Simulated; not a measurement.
# The cost of calculations on C5H5BrS2

C5H5BrS2 (SMILES CSc1csc(Br)c1) has 13 atoms, and is taken here as neutral and with spin multiplicity 1. A run at the CCSD(T)/def2-SVP level (163 basis functions) finished in 70 s, on 4 threads of an Arm Neoverse V1. Every run below took under five minutes.

Neighbour distances: C–Br 1.86 Å, C–S 1.72 to 1.80 Å, C–C 1.37 to 1.43 Å, C–H 1.09 to 1.10 Å. Single points, computed with an electronic-structure code. Each run used 4 threads of an Arm Neoverse V1.
- MP2 (def2-TZVPP, 357 functions; 24 frozen orbitals): 17 s; energy −3561.22509 hartree, correlation energy −1.43570 hartree
- CCSD(T) (def2-SVP, 163 functions; 24 frozen orbitals): 70 s; energy −3560.23406 hartree, correlation energy −1.25695 hartree

No cost ratio is given, since the runs differ in settings.

Another geometry was used too. Neighbour distances: C–Br 1.88 Å, C–S 1.72 to 1.81 Å, C–C 1.36 to 1.42 Å, C–H 1.07 to 1.09 Å. Single point, computed with an electronic-structure code. Settings: def2-SVP (163 functions); no search from other starts. r²SCAN-D4 took 3.0 s on 4 threads of an Arm Neoverse V1. Result: energy −3563.18895 hartree.

The CCSD(T)/def2-SVP run was launched with `dft run input.yaml --threads 4 --pin off --max-ram 7830MiB --events-out events.jsonl --progress --plain --runs-dir runs`.

Times are wall-clock times, each measured once on a shared host, where other jobs can slow it. The program was a development build of December 2026, and later builds may differ in speed. Unless noted, its times include a search for a lower state from other starts. The results hold for the settings shown, and need not be converged.
